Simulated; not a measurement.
# What HF and r²SCAN cost for CH5GeS

CH5GeS (SMILES [S][CH2][GeH3]) has 8 atoms, and is taken here as neutral and with spin multiplicity 2. A run at the r²SCAN-D4/def2-SVP level (89 basis functions) finished in 3.9 s, on 2 threads of an Arm Neoverse V2.

Neighbour distances: Ge–C 1.99 Å, C–S 1.78 Å, Ge–H 1.49 to 1.50 Å, C–H 1.09 Å. Single points, computed with an electronic-structure code. Settings: unrestricted. Each run used 2 threads of an Arm Neoverse V2.

| Method | Basis | Energy (hartree) | Wall time | Notes |
| --- | --- | --- | --- | --- |
| r²SCAN-D4 | def2-SVP (89 functions) | −2515.78064 | 3.9 s | no search from other starts |
| HF | STO-3G (37 functions) | −2485.24357 | 0.38 s |  |

No ratio is drawn from the two times, since the runs differ in settings.

The r²SCAN-D4/def2-SVP run was launched with `dft run input.yaml --threads 2 --pin off --max-ram 4350MiB --events-out events.jsonl --progress --plain --runs-dir runs`.

Each time is the wall time of a single run on a shared host, where other jobs can slow it. The times of the program are those of a development build of December 2026. Unless noted, its times include a search for a lower state from other starts. Results belong to these settings; their convergence is not shown here.
